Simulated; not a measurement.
# What r²SCAN and PBE0 cost for C5H12AlN

C5H12AlN (SMILES CC1CC[N]([AlH2])C1) has 19 atoms, and is taken here as neutral and with spin multiplicity 3, which need not be its ground state. A run at the PBE0/def2-SVPD level (240 basis functions) took 15 s, on 4 threads of an Arm Neoverse V2. Every run below took under a minute.

Neighbour distances include: Al–N 1.80 Å, C–N 1.46 Å, C–C 1.53 to 1.56 Å, Al–H 1.60 Å. Single point, computed with an electronic-structure code. Settings: def2-SVPD (240 functions); unrestricted. PBE0 took 15 s on 4 threads of an Arm Neoverse V2. Result: energy −494.14015 hartree.

Another geometry was used too. Neighbour distances include: Al–N 1.79 Å, C–N 1.46 Å, C–C 1.52 to 1.54 Å, Al–H 1.54 Å. Single point, run with an electronic-structure code. Settings: def2-SVP (162 functions); unrestricted; no search from other starts. r²SCAN-D4 took 4.8 s on 4 threads of an Arm Neoverse V2. Result: energy −494.37556 hartree.

The PBE0/def2-SVPD run was launched with `dft run input.yaml --threads 4 --pin off --max-ram 7830MiB --events-out events.jsonl --progress --plain --runs-dir runs`.

Each time is the wall time of a single run on a shared host, where other jobs can slow it. The times of the program are those of a development build of December 2026. Unless noted, its times include a search for a lower state from other starts. Results belong to these settings; their convergence is not shown here.
